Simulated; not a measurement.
# C2H6FNO2 at 2 levels of theory: results, times and hardware

C2H6FNO2 has 12 atoms, and is taken here with a charge of +1 and with spin multiplicity 2. A run at the CAM-B3LYP/pcseg-2 level (264 basis functions) finished in 23 s, on 4 threads of an Arm Neoverse V2.

Neighbour distances include: C–F 1.43 Å, C–O 0.95 to 1.59 Å, C–N 1.42 to 1.77 Å, O–H 0.86 Å. No bond of normal length joins C2H5FNO2 and H, which come within 1.42 Å. The geometry need not be a minimum. Single point, run with an electronic-structure code. Settings: pcseg-2 (264 functions); unrestricted. CAM-B3LYP took 23 s on 4 threads of an Arm Neoverse V2. Result: energy −383.82582 hartree.

Another geometry was used too. Neighbour distances include: C–O 1.27 to 1.41 Å, C–N 1.21 to 1.54 Å, O–H 0.99 to 1.04 Å, N–H 1.10 Å. No bond of normal length joins C2H6NO2 and F, which come within 1.67 Å. The geometry need not be a minimum. Single point, run with an electronic-structure code. Settings: aug-cc-pVDZ (192 functions); unrestricted. r²SCANh-D3(BJ) took 37 s on 4 threads of an Arm Neoverse V2. Result: energy −384.25558 hartree.

The CAM-B3LYP/pcseg-2 run was launched with `dft run in.yaml --threads 4 --pin off --events-out ev --progress --plain --max-ram 10444MiB`.

Times are wall-clock times, each measured once on a shared host, where other jobs can slow it. The program was a development build of December 2026, and later builds may differ in speed. Unless noted, its times include a search for a lower state from other starts. Results belong to these settings; their convergence is not shown here.
